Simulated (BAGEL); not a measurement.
# SiAsNH5: results and run times by method

SiAsNH5 (SMILES N[SiH-][AsH2]) has 8 atoms, and is taken here with a charge of −1 and with spin multiplicity 1. A run at the B3LYP/def2-SVP level (89 basis functions) took 13 s in BAGEL, on 1 thread of an Arm Neoverse V2.

Neighbour distances include: Si–As 2.34 Å, Si–N 1.83 Å, As–H 1.52 to 1.54 Å, Si–H 1.55 Å. Single points, computed with BAGEL 1.2.2. Settings: def2-SVP (89 functions); density fitting with qzvpp-jkfit. Each one ran with 1 thread of an Arm Neoverse V2.

| Method | Energy (hartree) | HOMO–LUMO gap (eV) | Wall time |
| --- | --- | --- | --- |
| HF | −2580.05793 | 9.93 | 2.4 s |
| B3LYP | −2582.78465 | 4.15 | 13 s |
| PBE0 | −2582.26301 | 4.56 | 13 s |

No ratio to HF is drawn for B3LYP or PBE0, because of a very short run. The highest filled level lies above zero in at least one run, where the extra charge is then held only by the finite basis.

The B3LYP run was launched with `BAGEL_NUM_THREADS=1 BAGEL calc.json > calc.out`.

Times are wall-clock times, each measured once on a shared host, where other jobs can slow it. The results hold for the settings shown, and need not be converged.
